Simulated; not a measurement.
# B3NH7Cl: results and run times by method

B3NH7Cl has 12 atoms, and is taken here as neutral and with spin multiplicity 1. A run at the r²SCAN-D4/def2-SVP level (109 basis functions) finished in 2.2 s, on 2 threads of an Arm Neoverse V1.

Neighbour distances include: B–Cl 1.71 Å, B–N 1.54 to 1.57 Å, B–B 1.68 to 1.95 Å, N–H 1.01 Å. Single points, run with an electronic-structure code. Each run used 2 threads of an Arm Neoverse V1.
- r²SCAN-D4 (def2-SVP, 109 functions; no search from other starts): 2.2 s; energy −593.40844 hartree
- HF (STO-3G, 36 functions): 0.16 s; energy −585.58285 hartree

No cost ratio is given, since the runs differ in settings.

The r²SCAN-D4/def2-SVP run was launched with `dft run input.yaml --threads 2 --pin off --max-ram 4350MiB --events-out events.jsonl --progress --plain --runs-dir runs`.

Times are wall-clock times, each measured once on a shared host, where other jobs can slow it. The program was a development build of December 2026, and later builds may differ in speed. Unless noted, its times include a search for a lower state from other starts. Results belong to these settings; their convergence is not shown here.
